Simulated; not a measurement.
# Timings for CH6AlCl2N: PBE, CCSD(T) and more

CH6AlCl2N has 11 atoms, and is taken here as neutral and with spin multiplicity 1. A run at the CCSD(T)/def2-TZVPP level (272 basis functions) took 2.0 min, on 8 threads of an Arm Neoverse V1. Every run below took under five minutes.

Neighbour distances: Al–Cl 2.08 to 2.09 Å, Al–N 1.75 Å, N–H 1.01 Å, C–H 1.09 Å. No bond of normal length joins AlNH2Cl2 and CH4, which come within 2.68 Å. The geometry need not be a minimum. Single points, computed with an electronic-structure code. Hardware for each run: 8 threads of an Arm Neoverse V1.

| Method | Basis | Energy (hartree) | Correlation energy (hartree) | HOMO–LUMO gap (eV) | Wall time | Notes |
| --- | --- | --- | --- | --- | --- | --- |
| BLYP-D4 | def2-TZVPP (272 functions) | −1259.53242 | – | – | 1.6 s |  |
| PBE-D4 | def2-TZVPP (272 functions) | −1258.92759 | – | – | 1.4 s |  |
| B97M-V | def2-TZVPP (272 functions) | −1259.26670 | – | – | 6.5 s |  |
| r²SCAN-D4 | def2-TZVPP (272 functions) | −1259.42837 | – | – | 3.1 s |  |
| HF | STO-3G (43 functions) | −1243.02916 | – | – | 0.10 s |  |
| B3LYP-D4 | def2-TZVPP (272 functions) | −1259.64170 | – | – | 1.9 s |  |
| PBE0-D4 | def2-TZVPP (272 functions) | −1259.04012 | – | 7.57 | 2.4 s |  |
| ωB97M-V | def2-TZVPP (272 functions) | −1259.45596 | – | – | 6.5 s |  |
| B2PLYP | def2-TZVPP (272 functions) | −1259.10969 | – | – | 3.7 s | 17 frozen orbitals |
| MP2 | def2-QZVPP (504 functions) | −1257.97816 | −0.93723 | – | 14 s | 17 frozen orbitals |
| RPA@PBE | def2-TZVPP (272 functions) | −1258.38621 | −1.43713 | – | 3.7 s | 17 frozen orbitals |
| CCSD(T) | def2-TZVPP (272 functions) | −1257.96217 | −0.95894 | – | 2.0 min | 17 frozen orbitals |

At the same numerical settings on the same kind of machine, B2PLYP/def2-TZVPP took about 2.6 times as long as PBE-D4/def2-TZVPP, RPA@PBE/def2-TZVPP about 2.6 times and CCSD(T)/def2-TZVPP about 82 times. No ratio to PBE-D4/def2-TZVPP is drawn for MP2/def2-QZVPP, since the runs differ in settings.

The CCSD(T)/def2-TZVPP run was launched with `dft run in.yaml --threads 8 --pin off --events-out ev --progress --plain --max-ram 19148MiB`.

Times are wall-clock times, each measured once on a host shared with other jobs, which makes it rough. The times of the program are those of a development build of December 2026. Unless noted, its times include a search for a lower state from other starts. The results hold for the settings shown, and need not be converged.
